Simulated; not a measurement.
# How long does r²SCAN take for Al2SiH5OF?

Al2SiH5OF (SMILES [F][AlH][AlH][O][SiH3]) has 10 atoms, and is taken here as neutral and with spin multiplicity 1. A run at the r²SCAN-D4/def2-SVP level (107 basis functions) finished in 1.4 s, on 2 threads of an Intel Xeon Platinum 8488C (Sapphire Rapids). Every run below took under ten seconds.

Neighbour distances include: Al–Al 2.48 Å, Al–F 1.66 Å, Si–O 1.65 Å, Al–O 1.67 Å. Single points, computed with an electronic-structure code. Each one ran with 2 threads of an Intel Xeon Platinum 8488C (Sapphire Rapids).

| Method | Basis | Energy (hartree) | HOMO–LUMO gap (eV) | Wall time | Notes |
| --- | --- | --- | --- | --- | --- |
| r²SCAN-D4 | def2-SVP (107 functions) | −951.99568 | 2.82 | 1.4 s | no search from other starts |
| HF | STO-3G (42 functions) | −938.44942 | – | 0.18 s |  |

No ratio is drawn from the two times, since the runs differ in settings.

The r²SCAN-D4/def2-SVP run was launched with `dft run input.yaml --threads 2 --pin off --max-ram 4350MiB --events-out events.jsonl --progress --plain --runs-dir runs`.

Each time is the wall time of a single run on a shared host, where other jobs can slow it. The times of the program are those of a development build of December 2026. Unless noted, its times include a search for a lower state from other starts. The results hold for the settings shown, and need not be converged.
